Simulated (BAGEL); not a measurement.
# SiH3O3: results and run times by method

SiH3O3 has 7 atoms, and is taken here with a charge of +1 and with spin multiplicity 1. A run at the B3LYP/cc-pVDZ level (75 basis functions) needed 5.7 s in BAGEL, on 1 thread of an Intel Xeon 6975P-C (Granite Rapids). Every run below took under ten seconds.

Neighbour distances: Si–O 1.64 to 1.65 Å, O–H 0.96 Å. Single points, run with BAGEL 1.2.2. Settings: cc-pVDZ (75 functions); density fitting with qzvpp-jkfit. Each one ran with 1 thread of an Intel Xeon 6975P-C (Granite Rapids).

| Method | Energy (hartree) | HOMO–LUMO gap (eV) | Wall time |
| --- | --- | --- | --- |
| HF | −515.06323 | 12.95 | 1.1 s |
| B3LYP | −516.76194 | 4.62 | 5.7 s |
| PBE0 | −516.38478 | 5.19 | 5.7 s |

No ratio to HF is drawn for B3LYP or PBE0, because of a very short run.

The B3LYP run was launched with `BAGEL_NUM_THREADS=1 BAGEL input.json > input.out`.

Times are wall-clock times, each measured once on a shared host, where other jobs can slow it. The results hold for the settings shown, and need not be converged.
